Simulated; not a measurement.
# Li8S4: results and run times by method

Li8S4 has 12 atoms, and is taken here as neutral and with spin multiplicity 1. A run at the CCSD(T)/def2-SVP level (144 basis functions) finished in 37 s, on 4 threads of an Intel Xeon Platinum 8259CL (Cascade Lake), building on an earlier run. Every run below took under a minute.

Neighbour distances: Li–S 2.29 to 2.51 Å, Li–Li 2.27 to 2.66 Å. Single points, computed with an electronic-structure code. Settings: no search from other starts. Each run used 4 threads of an Intel Xeon Platinum 8259CL (Cascade Lake).

| Method | Basis | Energy (hartree) | Correlation energy (hartree) | HOMO–LUMO gap (eV) | Dipole (D) | Wall time | Notes |
| --- | --- | --- | --- | --- | --- | --- | --- |
| PBE-D4 | def2-TZVP (260 functions) | −1652.74240 | – | 3.12 | – | 7.0 s | started from an earlier run |
| r²SCAN-D4 | def2-TZVP (260 functions) | −1653.47077 | – | 3.80 | – | 13 s | started from an earlier run |
| HF | STO-3G (76 functions) | −1632.33279 | – | 8.82 | – | 0.90 s |  |
| B3LYP-D4 | def2-TZVP (260 functions) | −1653.74844 | – | 4.27 | – | 12 s | started from an earlier run |
| LC-ωPBE | def2-TZVP (260 functions) | −1653.03368 | – | 8.59 | – | 9.5 s | started from an earlier run |
| PBE0-D4 | def2-TZVP (260 functions) | −1652.91102 | – | 4.72 | 0.40 | 17 s | started from an earlier run; also forces |
| MP2 | def2-TZVP (260 functions) | −1651.42093 | −1.03990 | – | – | 9.0 s | 20 frozen orbitals; started from an earlier run |
| RPA@PBE | def2-TZVP (260 functions) | −1652.13462 | −1.82275 | – | – | 15 s | 20 frozen orbitals; started from an earlier run |
| CCSD(T) | def2-SVP (144 functions) | −1650.49653 | −0.67480 | – | – | 37 s | 20 frozen orbitals; started from an earlier run |

No ratio to PBE-D4/def2-TZVP is drawn for the higher levels, because of different settings or a start from an earlier run.

The CCSD(T)/def2-SVP run was launched with `dft run in.yaml --threads 4 --pin off --events-out ev --progress --plain --max-ram 8704MiB`.

Each time is the wall time of a single run on a host shared with other jobs, which makes it rough. The program was a development build of December 2026, and later builds may differ in speed. Results belong to these settings; their convergence is not shown here.
